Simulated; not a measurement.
What PBE and CCSDT(Q) cost for CAlN

CAlN has 3 atoms, and is taken here as neutral and with spin multiplicity 5, which need not be its ground state. A run at the CCSDT(Q)/cc-pVTZ level (94 basis functions) finished in 47 s, on one NVIDIA H100 GPU and 2 threads of an AMD EPYC 7R13 (Zen 3). Every run below took under a minute.

Neighbour distances: Al–N 1.74 Å, Al–C 1.90 Å. Single points, computed with an electronic-structure code.

Method    Basis                      Energy (hartree)  Correlation energy (hartree)  Wall time  Hardware                                            Notes
PBE       cc-pVTZ (94 functions)     −334.76139        –                             12 s       1 × NVIDIA H100 + 2 threads, AMD EPYC 7R13 (Zen 3)  unrestricted
r²SCAN    cc-pVTZ (94 functions)     −334.93964        –                             9.5 s      1 × NVIDIA H100 + 2 threads, AMD EPYC 7R13 (Zen 3)  unrestricted
HF        cc-pVTZ (94 functions)     −334.03961        –                             8.5 s      1 thread, AMD EPYC 7R13 (Zen 3)                     unrestricted
HSE06     cc-pVTZ (94 functions)     −334.76938        –                             9.5 s      1 × NVIDIA H100 + 2 threads, AMD EPYC 7R13 (Zen 3)  unrestricted
PBE0      cc-pVTZ (94 functions)     −334.77951        –                             6.0 s      1 × NVIDIA H100 + 2 threads, AMD EPYC 7R13 (Zen 3)  unrestricted
ωB97M-V   cc-pVTZ (94 functions)     −334.95985        –                             13 s       1 × NVIDIA H100 + 2 threads, AMD EPYC 7R13 (Zen 3)  unrestricted
B2PLYP    cc-pVTZ (94 functions)     −334.81740        –                             4.4 s      1 × NVIDIA H100 + 2 threads, AMD EPYC 7R13 (Zen 3)  7 frozen orbitals; unrestricted
MP2       def2-mTZVP (60 functions)  −334.25159        −0.22360                      9.0 s      1 thread, Arm Neoverse V1                           7 frozen orbitals; unrestricted; also forces
RPA@PBE   cc-pVTZ (94 functions)     −334.56827        −0.58770                      20 s       1 × NVIDIA H100 + 2 threads, AMD EPYC 7R13 (Zen 3)  7 frozen orbitals; unrestricted
CCSD(T)   cc-pVTZ (94 functions)     −334.38571        −0.36276                      25 s       1 × NVIDIA H100 + 2 threads, AMD EPYC 7R13 (Zen 3)  7 frozen orbitals; restricted open-shell
CCSDT(Q)  cc-pVTZ (94 functions)     −334.39001        −0.36706                      47 s       1 × NVIDIA H100 + 2 threads, AMD EPYC 7R13 (Zen 3)  7 frozen orbitals; restricted open-shell

No ratio to PBE/cc-pVTZ is drawn for the higher levels, because of different hardware or settings or searches for a lower state. ⟨S²⟩ of the unrestricted determinant reaches 6.49, against 6.00 for a pure spin state. CCSDT(Q)/cc-pVTZ lies 4.30 millihartree below CCSD(T)/cc-pVTZ. The T1 diagnostic reaches 0.070, so coupled cluster is less dependable here than usual.

The CCSDT(Q)/cc-pVTZ run was launched with:
    dft run in.yaml --threads 2 --pin off --events-out ev --progress --plain --max-ram 24576MiB --backend cuda --devices 0, --max-vram 18GiB

Each time is the wall time of a single run on a host shared with other jobs, which makes it rough. Other jobs may have used the GPU too. The times of the program are those of a development build of December 2026. Unless noted, its times include a search for a lower state from other starts. Results belong to these settings; their convergence is not shown here.
